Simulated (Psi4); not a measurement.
# The cost of calculations on CCl2F

CCl2F (SMILES F[C](Cl)Cl) has 4 atoms, and is taken here as neutral and with spin multiplicity 4, which need not be its ground state. A run at the CCSD/def2-SVPD level (97 basis functions) finished in 2.4 min in Psi4, on 1 thread of an Intel Xeon Platinum 8275CL (Skylake/Cascade Lake). Every run below took under five minutes.

Neighbour distances: C–Cl 1.71 Å, C–F 1.32 Å. Single points, run with Psi4 1.11. Settings: unrestricted.

| Method | Basis | Energy (hartree) | Correlation energy (hartree) | Wall time | Hardware | Notes |
| --- | --- | --- | --- | --- | --- | --- |
| MP2 | cc-pVDZ-DK (64 functions) | −1055.82507 | −0.58824 | 58 s | 1 thread, Intel Xeon Platinum 8488C (Sapphire Rapids) | no frozen orbitals; density fitting for correlation |
| CCSD | def2-SVPD (97 functions) | −1056.20950 | −0.63646 | 2.4 min | 1 thread, Intel Xeon Platinum 8275CL (Skylake/Cascade Lake) | 12 frozen orbitals |

No cost ratio is given, since the runs differ in hardware and settings.

The CCSD/def2-SVPD run was launched with `psi4 -n 1 input.inp input.out`.

Times are wall-clock times, each measured once on a host shared with other jobs, which makes it rough. Results belong to these settings; their convergence is not shown here.
